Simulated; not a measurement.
# Timings for CaAs3: PBE and r²SCAN

The system is a crystal of composition CaAs3. A relaxation of cell and atoms at the r²SCAN level (8 atoms, 6×6×2 k mesh) needed 2.0 min, on 1 thread of a virtual AMD Turin (Zen 5).

Starting cell: 8 atoms, space group P6_3/mmc, edges of 5.068, 5.068 and 8.854 Å, angles of 90°, 90° and 120°, 24.62 Å³ per atom. Relaxations of cell and atoms, computed with an electronic-structure code. Settings: a 6×6×2 k mesh; no spin polarisation.
- PBE (plane waves to 420 eV with PAW): 2.2 min on 1 thread of an Intel Xeon Platinum 8259CL (Cascade Lake); relaxed volume 24.21 Å³/atom, no gap
- r²SCAN (plane waves to 500 eV with PAW): 2.0 min on 1 thread of a virtual AMD Turin (Zen 5); relaxed volume 24.14 Å³/atom, no gap

No ratio is drawn from the two times, since the runs differ in hardware and settings.

The r²SCAN run was launched with `dft run input.yaml --threads 1 --pin off --max-ram 3072MiB --backend cpu --events-out ev --progress --plain --runs-dir out`.

Each time is the wall time of a single run on a shared host, where other jobs can slow it. The program was a development build of December 2026, and later builds may differ in speed. The results hold for the settings shown, and need not be converged.
